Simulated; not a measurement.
# Si2H5O2Cl: results and run times by method

Si2H5O2Cl (SMILES O[SiH2][SiH](O)Cl) has 10 atoms, and is taken here as neutral and with spin multiplicity 1. A run at the CCSD(T)/def2-TZVPP level (258 basis functions) took 3.8 s, on one NVIDIA H100 GPU and 2 threads of an AMD EPYC 7R13 (Zen 3).

Neighbour distances include: Si–Cl 2.07 Å, Si–Si 2.34 Å, Si–O 1.64 to 1.65 Å, Si–H 1.49 Å. Single points, run with an electronic-structure code.

| Method | Basis | Energy (hartree) | Correlation energy (hartree) | HOMO–LUMO gap (eV) | Dipole (D) | Wall time | Hardware | Notes |
| --- | --- | --- | --- | --- | --- | --- | --- | --- |
| PBE-D4 | def2-TZVPP (258 functions) | −1192.24192 | – | 5.32 | 1.28 | 4.4 s | 2 threads, AMD EPYC 7R13 (Zen 3) | also forces |
| r²SCAN-D4 | def2-TZVPP (258 functions) | −1192.73370 | – | 5.96 | 1.32 | 7.0 s | 2 threads, AMD EPYC 7R13 (Zen 3) | also forces |
| B3LYP-D4 | def2-TZVPP (258 functions) | −1192.96107 | – | 7.01 | 1.28 | 8.0 s | 2 threads, AMD EPYC 7R13 (Zen 3) | also forces |
| PBE0-D4 | def2-TZVPP (258 functions) | −1192.33757 | – | 7.41 | – | 5.5 s | 2 threads, AMD EPYC 7R13 (Zen 3) |  |
| ωB97M-V | def2-TZVPP (258 functions) | −1192.77424 | – | 11.18 | 1.31 | 17 s | 2 threads, AMD EPYC 7R13 (Zen 3) | also forces |
| B2PLYP | def2-TZVPP (258 functions) | −1192.42091 | – | – | – | 8.5 s | 2 threads, AMD EPYC 7R13 (Zen 3) | 17 frozen orbitals |
| MP2 | def2-QZVPP (474 functions) | −1191.28706 | −0.98835 | – | – | 3.2 s | 1 × NVIDIA H100 + 2 threads, AMD EPYC 7R13 (Zen 3) | 17 frozen orbitals |
| CCSD(T) | def2-TZVPP (258 functions) | −1191.25221 | −0.99215 | – | – | 3.8 s | 1 × NVIDIA H100 + 2 threads, AMD EPYC 7R13 (Zen 3) | 17 frozen orbitals |

At the same numerical settings on the same kind of machine, ωB97M-V/def2-TZVPP took about 2.4 times as long as r²SCAN-D4/def2-TZVPP. No ratio to r²SCAN-D4/def2-TZVPP is drawn for some of the others, since the runs differ in hardware or settings.

Neighbour distances at the start include: Si–Cl 2.05 Å, Si–Si 2.29 Å, Si–O 1.63 Å, Si–H 1.47 Å. Geometry optimisation, run with an electronic-structure code. Settings: def2-TZVP (203 functions). PBE0-D4 took 25 s on one NVIDIA H100 GPU and 2 threads of an AMD EPYC 7R13 (Zen 3). Result: energy −1192.33367 hartree, dipole 1.29 D.

The CCSD(T)/def2-TZVPP run was launched with `dft run in.yaml --threads 2 --pin off --events-out ev --progress --plain --max-ram 22528MiB --backend cuda --devices 0, --max-vram 18GiB`.

Each time is the wall time of a single run on a shared host, where other jobs can slow it. Other jobs may have used the GPU too. The times of the program are those of a development build of December 2026. Unless noted, its times include a search for a lower state from other starts. The results hold for the settings shown, and need not be converged.
